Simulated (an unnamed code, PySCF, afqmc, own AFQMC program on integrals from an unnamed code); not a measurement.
# AlH2S2Cl at 14 levels of theory: results, times and hardware

AlH2S2Cl (SMILES [SH][Al]([SH])[Cl]) has 6 atoms, and is taken here as neutral and with spin multiplicity 1.

Neighbour distances: Al–Cl 2.09 Å, Al–S 2.17 Å, S–H 1.34 to 1.35 Å. Single points, run with the unnamed code. Settings: cc-pVDZ (82 functions). Each run used 1 thread of an Intel Xeon Platinum 8259CL (Cascade Lake).

| Method | Energy (hartree) | Correlation energy (hartree) | HOMO–LUMO gap (eV) | Wall time | Notes |
| --- | --- | --- | --- | --- | --- |
| BLYP | −1500.36237 | – | 4.97 | 7.8 s |  |
| PBE | −1499.70910 | – | 5.04 | 8.1 s |  |
| r²SCAN | −1500.27734 | – | 5.73 | 17 s |  |
| HF | −1497.82606 | – | 12.78 | 5.4 s |  |
| B3LYP | −1500.44983 | – | 6.61 | 12 s |  |
| HSE06 | −1499.81543 | – | 6.31 | 13 s |  |
| ωB97M-V | −1500.30735 | – | 10.97 | 73 s |  |
| B2PLYP | −1499.83843 | – | – | 14 s | 20 frozen orbitals |
| MP2 | −1498.28218 | −0.45612 | – | 7.5 s | 20 frozen orbitals |
| RPA@PBE | −1498.55305 | −0.75803 | – | 13 s | 20 frozen orbitals |
| CCSD(T) | −1498.34160 | −0.51554 | – | 16 s | 20 frozen orbitals |

With matching settings and hardware, B2PLYP took about 1.7 times as long as PBE, MP2 about as long and RPA@PBE about 1.6 times. No ratio to PBE is drawn for r²SCAN or CCSD(T), since the runs differ in settings. MP2 gives 88 % of the correlation energy of CCSD(T).

Another geometry was used too. Neighbour distances: Al–Cl 2.10 Å, Al–S 2.17 Å, S–H 1.35 Å. Single point, computed with afqmc (an in-house AFQMC program). Settings: def2-TZVP (160 functions); 24 correlated electrons; integrals made beforehand. AFQMC/HF (phaseless, with the HF trial state; statistical error 2.12 millihartree) result: energy −1498.55773 hartree.

Neighbour distances: Al–Cl 2.09 Å, Al–S 2.17 Å, S–H 1.34 to 1.35 Å. Single points with forces, run with PySCF 2.14.0. Each run used 1 thread of an Intel Xeon at 2.5 GHz (Skylake/Cascade Lake).

| Method | Basis | Energy (hartree) | Correlation energy (hartree) | HOMO–LUMO gap (eV) | Dipole (D) | Notes |
| --- | --- | --- | --- | --- | --- | --- |
| PBE | 6-31G (56 functions) | −1499.53078 | – | 4.66 | 1.09 |  |
| HF | def2-SVP (82 functions) | −1497.34798 | – | 12.84 | 1.06 |  |
| PBE0 | def2-SVP (82 functions) | −1499.36756 | – | 7.12 | 0.97 |  |
| MP2 | 6-311G** (116 functions) | −1498.29643 | −0.45532 | – | – | 20 frozen orbitals |

No ratio to PBE/6-31G is drawn for PBE0/def2-SVP or MP2/6-311G**, since the runs differ in settings. A busy host probably lengthened the runs of PBE/6-31G, PBE0/def2-SVP and MP2/6-311G**.

Neighbour distances at the start: Al–Cl 2.16 Å, Al–S 2.22 to 2.24 Å, S–H 1.38 to 1.42 Å. Geometry optimisations, computed with the unnamed code. Settings: def2-SVP (82 functions).

| Method | Energy (hartree) | Dipole (D) | Wall time | Hardware |
| --- | --- | --- | --- | --- |
| B3LYP-D4 | −1499.98604 | 1.12 | 53 s | 1 thread, Arm Neoverse V1 |
| PBE0 | −1499.36771 | 0.93 | 34 s | 1 × NVIDIA H100 + 1 thread, AMD EPYC 7R13 (Zen 3) |

No cost ratio is given, since the runs differ in hardware and settings.

The AFQMC/HF/def2-TZVP run was launched with `afqmc ham --method phaseless --trial hf --walkers 1100 --populations 20 --least-time 40 --time-step 0.005 --steps-per-block 20 --equilibration-blocks 112 --max-blocks 4000 --target-error 0.0014999999999999998 --factor-cut 1e-05 --seed 4173 --taylor-order 6`.

Each time is the wall time of a single run on a shared host, where other jobs can slow it. Other jobs may have used the GPU too. The times of the unnamed code are those of a development build of December 2026. Unless noted, its times include a search for a lower state from other starts. Results belong to these settings; their convergence is not shown here.
